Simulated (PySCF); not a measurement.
# Timings for C5H8N2O: HCTH407 and PBE0

C5H8N2O (SMILES CCOc1cn[nH]c1) has 16 atoms, and is taken here as neutral and with spin multiplicity 1. An NMR calculation at the PBE0/def2-SVP level (152 basis functions) needed 17 s in PySCF, on 1 thread of an Intel Xeon Platinum 8488C (Sapphire Rapids). Every run below took under a minute.

Neighbour distances include: C–O 1.36 to 1.41 Å, N–N 1.32 Å, C–N 1.32 to 1.35 Å, C–C 1.38 to 1.53 Å. NMR calculations, run with PySCF 2.14.0 (with in-house routines). Settings: density fitting. Each one ran with 1 thread of an Intel Xeon Platinum 8488C (Sapphire Rapids).

| Method | Basis | Mean C shielding (ppm) | Mean H shielding (ppm) | HOMO–LUMO gap (eV) | Wall time | Notes |
| --- | --- | --- | --- | --- | --- | --- |
| HCTH407 | pcSseg-1 (176 functions) | 91.6 | 27.21 | 4.70 | 40 s | also field gradients and a triplet excitation |
| PBE0 | def2-SVP (152 functions) | 106.2 | 27.53 | 6.83 | 17 s |  |

No ratio is drawn from the two times, since the runs differ in settings.

Each time is the wall time of a single run on a host shared with other jobs, which makes it rough. The results hold for the settings shown, and need not be converged.
